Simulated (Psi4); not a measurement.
# How long does HF-3c take for CH5BS?

CH5BS has 8 atoms, and is taken here with a charge of +2 and with spin multiplicity 1. A run at the HF-3c/MINIX level (29 basis functions) finished in 5.4 s in Psi4, on 1 thread of an AMD EPYC 7R43 (Zen 3).

Neighbour distances: C–S 1.89 Å, B–S 1.98 Å, C–H 1.10 Å, B–H 1.20 Å. Single point, run with Psi4 1.11. Settings: MINIX (29 functions); density fitting. HF-3c took 5.4 s on 1 thread of an AMD EPYC 7R43 (Zen 3). Result: energy −459.63526 hartree, HOMO–LUMO gap 9.55 eV.

Another geometry was used too. Neighbour distances: C–S 1.85 Å, B–S 1.85 Å, C–H 1.11 Å, B–H 1.21 Å. Single point, run with Psi4 1.11. Settings: def2-SVP (71 functions); density fitting. BLYP-D4 took 12 s on 1 thread of an AMD EPYC 7R43 (Zen 3). Result: energy −462.98846 hartree, HOMO–LUMO gap 1.51 eV.

The HF-3c/MINIX run was launched with `python ch5bs.py`.

Times are wall-clock times, each measured once on a shared host, where other jobs can slow it. The results hold for the settings shown, and need not be converged.
